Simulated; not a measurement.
# How long does CCSD(T) take for CH5ClGaSn?

CH5ClGaSn has 9 atoms, and is taken here with a charge of +1 and with spin multiplicity 1. A run at the CCSD(T)/def2-SVP level (115 basis functions) took 11 s, on 2 threads of an Intel Xeon 6975P-C (Granite Rapids). Every run below took under a minute.

Neighbour distances include: Ga–Sn 2.73 Å, Sn–Cl 2.63 Å, Ga–Cl 2.33 Å, Ga–C 1.92 Å. Single points, computed with an electronic-structure code. Settings: core potential. Each one ran with 2 threads of an Intel Xeon 6975P-C (Granite Rapids).
- PBE0 (def2-TZVPD, 238 functions; also forces): 9.0 s; energy −2639.86471 hartree, HOMO–LUMO gap 6.41 eV
- MP2 (def2-TZVPP, 241 functions; 19 frozen orbitals): 6.9 s; energy −2637.64170 hartree, correlation energy −0.90862 hartree
- CCSD(T) (def2-SVP, 115 functions; 19 frozen orbitals): 11 s; energy −2636.92128 hartree, correlation energy −0.64774 hartree

No ratio to PBE0/def2-TZVPD is drawn for MP2/def2-TZVPP or CCSD(T)/def2-SVP, since the runs differ in settings.

The CCSD(T)/def2-SVP run was launched with `dft run input.yaml --threads 2 --pin off --max-ram 4350MiB --events-out events.jsonl --progress --plain --runs-dir runs`.

Times are wall-clock times, each measured once on a shared host, where other jobs can slow it. The program was a development build of December 2026, and later builds may differ in speed. Unless noted, its times include a search for a lower state from other starts. Results belong to these settings; their convergence is not shown here.
